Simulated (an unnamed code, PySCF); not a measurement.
How long does CCSD(T) take for C3H9PSi?

C3H9PSi (SMILES C=C(C)[SiH2]P) has 14 atoms, and is taken here as neutral and with spin multiplicity 1. A run at the CCSD(T)/def2-SVP level (123 basis functions) needed 20 s in the unnamed code, on 2 threads of an Intel Xeon at 2.7 GHz.

Neighbour distances include: Si–P 2.28 Å, Si–C 1.88 Å, C–C 1.34 to 1.51 Å, P–H 1.43 Å. Single points, computed with the unnamed code. Each one ran with 2 threads of an Intel Xeon at 2.7 GHz.

Method   Basis                       Energy (hartree)  Correlation energy (hartree)  Wall time  Notes
MP2      def2-TZVPP (303 functions)  −749.34945        −0.78541                      17 s       13 frozen orbitals
CCSD(T)  def2-SVP (123 functions)    −748.94844        −0.73388                      20 s       13 frozen orbitals

No cost ratio is given, since the runs differ in settings.

Another geometry was used too. Neighbour distances include: Si–P 2.25 Å, Si–C 1.89 Å, C–C 1.33 to 1.50 Å, P–H 1.38 Å. NMR calculation, computed with PySCF 2.14.0 (with in-house routines). Settings: pcSseg-1 (144 functions); density fitting; PBE0. Result: mean C shielding 82.0 ppm, mean H shielding 28.43 ppm, HOMO–LUMO gap 6.92 eV.

Neighbour distances include: Si–P 2.25 Å, Si–C 1.89 Å, C–C 1.33 to 1.50 Å, P–H 1.38 Å. Single point, computed with the unnamed code. Settings: def2-SVP (123 functions); no search from other starts. r²SCAN-D4 took 2.7 s on 2 threads of an Intel Xeon at 2.7 GHz. Result: energy −750.14322 hartree.

The CCSD(T)/def2-SVP run was launched with:
    dft run input.yaml --threads 2 --pin off --max-ram 4350MiB --events-out events.jsonl --progress --plain --runs-dir runs

Each time is the wall time of a single run on a host shared with other jobs, which makes it rough. The times of the unnamed code are those of a development build of December 2026. Unless noted, its times include a search for a lower state from other starts. The results hold for the settings shown, and need not be converged.
